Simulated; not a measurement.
# What PBE and CCSD(T) cost for CH5InO2S

CH5InO2S (SMILES C[O][In]([OH])[SH]) has 10 atoms, and is taken here as neutral and with spin multiplicity 1. A run at the CCSD(T)/def2-TZVPP level (255 basis functions) took 4.9 min, on 4 threads of an Arm Neoverse V1. Every run below took under ten minutes.

Neighbour distances include: In–S 2.35 Å, In–O 1.98 Å, C–O 1.40 Å, S–H 1.34 Å. Single points, computed with an electronic-structure code. Settings: core potential. Each run used 4 threads of an Arm Neoverse V1.

| Method | Basis | Energy (hartree) | Correlation energy (hartree) | HOMO–LUMO gap (eV) | Dipole (D) | Wall time | Notes |
| --- | --- | --- | --- | --- | --- | --- | --- |
| LDA | def2-TZVPP (255 functions) | −776.89113 | – | 3.39 | – | 1.5 s |  |
| revPBE-D4 | def2-TZVPP (255 functions) | −779.97399 | – | 3.59 | – | 2.4 s |  |
| B97M-V | def2-TZVPP (255 functions) | −779.89180 | – | 4.05 | – | 12 s |  |
| r²SCAN-D4 | def2-TZVPP (255 functions) | −779.98677 | – | 4.06 | 1.35 | 5.5 s | also forces |
| HSE06-D4 | def2-TZVPP (255 functions) | −779.67547 | – | 5.12 | – | 4.1 s |  |
| PBE0-D4 | def2-TZVPP (255 functions) | −779.69353 | – | 5.89 | – | 3.8 s |  |
| r²SCANh-D4 | def2-TZVPP (255 functions) | −779.95821 | – | 4.94 | – | 6.5 s |  |
| B2PLYP | def2-TZVPP (255 functions) | −779.56505 | – | – | – | 7.0 s | 12 frozen orbitals |
| MP2 | def2-QZVPP (473 functions) | −778.79036 | −1.37617 | – | – | 23 s | 12 frozen orbitals |
| RPA@PBE | def2-TZVPP (255 functions) | −779.04282 | −1.73020 | – | – | 8.5 s | 12 frozen orbitals |
| CCSD(T) | def2-TZVPP (255 functions) | −778.57817 | −1.18642 | – | – | 4.9 min | 12 frozen orbitals |

At the same numerical settings on the same kind of machine, B2PLYP/def2-TZVPP took about 4.7 times as long as LDA/def2-TZVPP, RPA@PBE/def2-TZVPP about 5.7 times and CCSD(T)/def2-TZVPP about 200 times. No ratio to LDA/def2-TZVPP is drawn for r²SCAN-D4/def2-TZVPP or MP2/def2-QZVPP, since the runs differ in settings.

Another geometry was used too. Neighbour distances include: In–S 2.36 Å, In–O 1.97 to 1.98 Å, C–O 1.41 Å, S–H 1.34 Å. Single points, run with an electronic-structure code. Settings: core potential.

| Method | Basis | Energy (hartree) | Correlation energy (hartree) | HOMO–LUMO gap (eV) | Dipole (D) | Wall time | Hardware | Notes |
| --- | --- | --- | --- | --- | --- | --- | --- | --- |
| PBE-D4 | def2-TZVPP (255 functions) | −779.66317 | – | 3.44 | 0.62 | 5.5 s | 2 threads, AMD EPYC 7R13 (Zen 3) | also forces |
| MP2 | def2-QZVPP (473 functions) | −778.79102 | −1.37616 | – | – | 19 s | 1 × NVIDIA H100 + 2 threads, AMD EPYC 7R13 (Zen 3) | 12 frozen orbitals |
| CCSD(T) | def2-TZVPP (255 functions) | −778.57874 | −1.18633 | – | – | 19 s | 1 × NVIDIA H100 + 2 threads, AMD EPYC 7R13 (Zen 3) | 12 frozen orbitals |

No ratio to PBE-D4/def2-TZVPP is drawn for MP2/def2-QZVPP or CCSD(T)/def2-TZVPP, since the runs differ in hardware and settings. A busy host probably lengthened the runs of MP2/def2-QZVPP and CCSD(T)/def2-TZVPP.

Neighbour distances at the start include: In–S 2.41 Å, In–O 1.96 to 1.99 Å, C–O 1.41 Å, S–H 1.33 Å. Geometry optimisation, run with an electronic-structure code. Settings: def2-TZVP (210 functions); core potential. PBE0-D4 took 2.2 min on one NVIDIA H100 GPU and 2 threads of an AMD EPYC 7R13 (Zen 3). Result: energy −779.69065 hartree, dipole 0.77 D.

The CCSD(T)/def2-TZVPP (CPU) run was launched with `dft run in.yaml --threads 4 --pin off --events-out ev --progress --plain --max-ram 10444MiB`.

Times are wall-clock times, each measured once on a shared host, where other jobs can slow it. Other jobs may have used the GPU too. The program was a development build of December 2026, and later builds may differ in speed. Unless noted, its times include a search for a lower state from other starts. The results hold for the settings shown, and need not be converged.
